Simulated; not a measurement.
# The cost of calculations on ZrH2O3

ZrH2O3 has 6 atoms, and is taken here with a charge of +1 and with spin multiplicity 2. A run at the PBE0-D4/def2-TZVP level (145 basis functions) took 6.5 s, on 4 threads of an Arm Neoverse V1, building on an earlier run. Every run below took under a minute.

Neighbour distances: Zr–O 1.77 to 1.98 Å, O–H 0.97 Å. Single points, computed with an electronic-structure code. Settings: def2-TZVP (145 functions); unrestricted; no search from other starts; core potential; started from an earlier run. Each run used 4 threads of an Arm Neoverse V1.
- PBE-D4: 5.5 s; energy −273.62200 hartree
- r²SCAN-D4: 12 s; energy −273.74504 hartree
- PBE0-D4: 6.5 s; energy −273.56400 hartree

No ratio to PBE-D4 is drawn for r²SCAN-D4 or PBE0-D4, because of a start from an earlier run.

The PBE0-D4 run was launched with `dft run in.yaml --threads 4 --pin off --events-out ev --progress --plain --max-ram 3916MiB`.

Each time is the wall time of a single run on a host shared with other jobs, which makes it rough. The times of the program are those of a development build of December 2026. The results hold for the settings shown, and need not be converged.
